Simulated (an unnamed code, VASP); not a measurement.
The cost of calculations on Mo5Si10

The system is a slab of composition Mo5Si10. A relaxation of the atoms at the r²SCAN+rVV10 level (15 atoms, 16×6×1 k mesh) needed 5.7 min in the unnamed code, on 4 threads of an Intel Xeon 6975P-C (Granite Rapids).

Starting cell: 15 atoms, edges of 3.195, 7.821 and 20.389 Å, angles of 90°. Relaxation of the atoms, computed with the unnamed code. Further output: fields on a grid. Settings: plane waves to 500 eV with PAW (an earlier set); a 16×6×1 k mesh; no spin polarisation. r²SCAN+rVV10 took 5.7 min on 4 threads of an Intel Xeon 6975P-C (Granite Rapids). Result: no gap.

Another structure of this composition: 15 atoms, edges of 4.547, 4.547 and 31.080 Å, angles of 90°, 90° and 60°. Single point with forces and stress, run with VASP 6.6.1. Settings: plane waves to 400 eV with PAW (Mo_sv, Si); a 10×10×1 k mesh; no spin polarisation; PBE, with 1 MPI rank on an Intel Xeon (Emerald Rapids). Result: no gap, largest force 0.021 eV/Å.

The r²SCAN+rVV10 run was launched with:
    dft run input.yaml --threads 4 --pin off --max-ram 10240MiB --backend cpu --events-out ev --progress --plain --runs-dir out

Each time is the wall time of a single run on a shared host, where other jobs can slow it. The times of the unnamed code are those of a development build of December 2026. Results belong to these settings; their convergence is not shown here.
